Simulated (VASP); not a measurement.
# Cu20CO at 2 levels of theory: results, times and hardware

The system is a slab of composition Cu20CO. A run at the r²SCAN level (22 atoms, 6×6×1 k mesh) took 1.7 h in VASP, with 1 MPI rank on an Intel Xeon (Emerald Rapids).

Cell: 22 atoms, edges of 5.112, 5.112 and 23.230 Å, angles of 90°. Single point with forces and stress, computed with VASP 6.6.1. Settings: plane waves to 520 eV with PAW (C, Cu, O); a 6×6×1 k mesh; no spin polarisation. LDA took 57 min with 1 MPI rank on an Intel Xeon. Result: no gap, largest force 1.047 eV/Å.

The forces show that the atoms are well away from equilibrium.

Another structure of this composition: 22 atoms, edges of 5.112, 5.112 and 24.348 Å, angles of 90°, 90° and 60°. Single point with forces and stress, computed with VASP 6.6.1. Settings: plane waves to 580 eV with PAW (C, Cu, O); a 6×6×1 k mesh; no spin polarisation. r²SCAN took 1.7 h with 1 MPI rank on an Intel Xeon (Emerald Rapids). Result: no gap, largest force 0.969 eV/Å.

The forces show that the atoms are well away from equilibrium. The time of r²SCAN includes a first step with PBE, which took 32 min.

Each step of the r²SCAN run was launched with `mpirun -np 1 vasp_std > vasp.out`.

Times are wall-clock times, each measured once on a host shared with other jobs, which makes it rough. The results hold for the settings shown, and need not be converged.
